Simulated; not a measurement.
# What PBE and r²SCAN cost for GaF3

The system is a crystal of composition GaF3. A run at the r²SCAN level (12 atoms, 6×4×4 k mesh) needed 4.8 min, on 1 thread of an Arm Neoverse V1.

Cell: 12 atoms, space group Pmmm, edges of 3.819, 6.312 and 7.518 Å, angles of 90°, 15.10 Å³ per atom. Single points with forces and stress, computed with an electronic-structure code. Settings: no spin polarisation.

| Method | Basis | k mesh | Gap (eV) | Pressure (GPa) | Largest force (eV/Å) | Wall time | Hardware | Notes |
| --- | --- | --- | --- | --- | --- | --- | --- | --- |
| PBE | PAW, 420 eV | 4×4×2 | 3.92 | 0.0 | 0.002 | 4.2 s | 4 threads, Arm Neoverse V1 |  |
| PBEsol | PAW, 420 eV | 6×4×4 | 3.80 | −3.6 | 0.187 | 50 s | 4 threads, Arm Neoverse V1 | also bands on a path, DOS, populations and fields on a grid |
| r²SCAN | PAW, 500 eV | 6×4×4 | 4.84 | −5.1 | 0.332 | 4.8 min | 1 thread, Arm Neoverse V1 | also bands on a path, DOS and populations |

No ratio to PBE is drawn for r²SCAN, since the runs differ in hardware and settings.

The r²SCAN run was launched with `dft run input.yaml --threads 1 --pin off --max-ram 2560MiB --backend cpu --events-out ev --progress --plain --runs-dir out`.

Times are wall-clock times, each measured once on a shared host, where other jobs can slow it. The program was a development build of December 2026, and later builds may differ in speed. Gaps are read on the k mesh, which can miss the band edges. The results hold for the settings shown, and need not be converged.
